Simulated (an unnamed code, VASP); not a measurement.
# VAu at 2 levels of theory: results, times and hardware

The system is a crystal of composition VAu. A relaxation of cell and atoms at the r²SCAN level (2 atoms, 6×6×6 k mesh) finished in 3.9 min in VASP, with 1 MPI rank on an Intel Xeon Platinum 8488C (Sapphire Rapids).

Starting cell: 2 atoms, space group Pm-3m, edges of 3.300 Å, angles of 90°, 17.97 Å³ per atom. Relaxation of cell and atoms, computed with VASP 6.6.1. Further output: populations. Settings: plane waves to 550 eV with PAW (Au, V_sv); a 6×6×6 k mesh; spin-polarised. r²SCAN took 3.9 min with 1 MPI rank on an Intel Xeon Platinum 8488C (Sapphire Rapids). Result: relaxed volume 16.52 Å³/atom, no gap, net moment 2.96 μB.

The time of r²SCAN includes a first relaxation with PBE, which took 39 s.

Starting cell: 2 atoms, space group Pm-3m, edges of 3.267 Å, angles of 90°, 17.44 Å³ per atom. Relaxation of cell and atoms, computed with the unnamed code. Further output: populations. Settings: plane waves to 420 eV with PAW; a 6×6×6 k mesh; spin-polarised; PBEsol. Result: relaxed volume 15.78 Å³/atom, no gap, net moment 2.30 μB.

Each step of the r²SCAN run was launched with `mpirun -np 1 vasp_std > vasp.out`.

Each time is the wall time of a single run on a shared host, where other jobs can slow it. The results hold for the settings shown, and need not be converged.
